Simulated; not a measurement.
# What PBEsol and HSE06 cost for Zn8Al15SiO31

The system is a supercell of composition Zn8Al15SiO31. A run at the HSE06 level (55 atoms, 1×1×1 shifted k mesh) needed 4.8 min, on 8 threads of an Arm Neoverse V1. Every run below took under five minutes.

Cell: 55 atoms, edges of 8.091 Å, angles of 90°, 9.63 Å³ per atom. Single point with forces, populations and analysis of states, run with an electronic-structure code. Settings: plane waves to 420 eV with PAW; a 1×1×1 shifted k mesh; spin-polarised; symmetry off. HSE06 took 4.8 min on 8 threads of an Arm Neoverse V1. Result: gap 0.49 eV, largest force 0.272 eV/Å, net moment 1.00 μB.

At one k point in this cell, the results of HSE06 may be off.

Starting cell: 55 atoms, edges of 8.091 Å, angles of 90°, 9.63 Å³ per atom. Its atoms' positions may differ from those above. Relaxation of the atoms, run with an electronic-structure code. Further output: populations. Settings: plane waves to 420 eV with PAW; a 1×1×1 shifted k mesh; spin-polarised; symmetry off. PBEsol took 42 s on 8 threads of an Arm Neoverse V2. Result: gap 0.10 eV, net moment 0.98 μB.

The HSE06 run was launched with `dft run in.yaml --threads 8 --pin off --max-ram 13300MiB --runs-dir r --events-out ev --progress --plain`.

Times are wall-clock times, each measured once on a host shared with other jobs, which makes it rough. The times of the program are those of a development build of December 2026. With spin, its times can include a search for a lower state. Gaps lie between the cell's highest filled and lowest empty level on the k mesh. The 1×1×1 mesh is coarse, and a denser one would cost more. Results belong to these settings; their convergence is not shown here.
